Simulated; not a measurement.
# C6H4OSe: results and run times by method

C6H4OSe (SMILES C#Cc1cc(O)c[se]1) has 12 atoms, and is taken here as neutral and with spin multiplicity 1. A run at the CCSD(T)/def2-SVP level (150 basis functions) needed 65 s, on 2 threads of an Intel Xeon at 2.7 GHz. Every run below took under five minutes.

Neighbour distances include: C–Se 1.87 to 1.90 Å, C–O 1.36 Å, C–C 1.22 to 1.43 Å, O–H 0.97 Å. Single points, computed with an electronic-structure code. Each run used 2 threads of an Intel Xeon at 2.7 GHz.
- PBE0 (def2-SVPD, 216 functions; also forces): 13 s; energy −2706.59452 hartree, HOMO–LUMO gap 4.87 eV, dipole 1.50 D
- MP2 (def2-TZVPP, 321 functions; 16 frozen orbitals): 23 s; energy −2705.69740 hartree, correlation energy −1.43916 hartree
- CCSD(T) (def2-SVP, 150 functions; 16 frozen orbitals): 65 s; energy −2704.87684 hartree, correlation energy −1.26519 hartree

No ratio to PBE0/def2-SVPD is drawn for MP2/def2-TZVPP or CCSD(T)/def2-SVP, since the runs differ in settings.

Another geometry was used too. Neighbour distances include: C–Se 1.86 to 1.88 Å, C–O 1.36 Å, C–C 1.20 to 1.42 Å, O–H 0.96 Å. Single point, run with an electronic-structure code. Settings: def2-SVP (150 functions); no search from other starts. r²SCAN-D4 took 3.6 s on 2 threads of an Intel Xeon at 2.7 GHz. Result: energy −2707.03586 hartree.

The CCSD(T)/def2-SVP run was launched with `dft run input.yaml --threads 2 --pin off --max-ram 5220MiB --events-out events.jsonl --progress --plain --runs-dir runs`.

Each time is the wall time of a single run on a host shared with other jobs, which makes it rough. The times of the program are those of a development build of December 2026. Unless noted, its times include a search for a lower state from other starts. The results hold for the settings shown, and need not be converged.
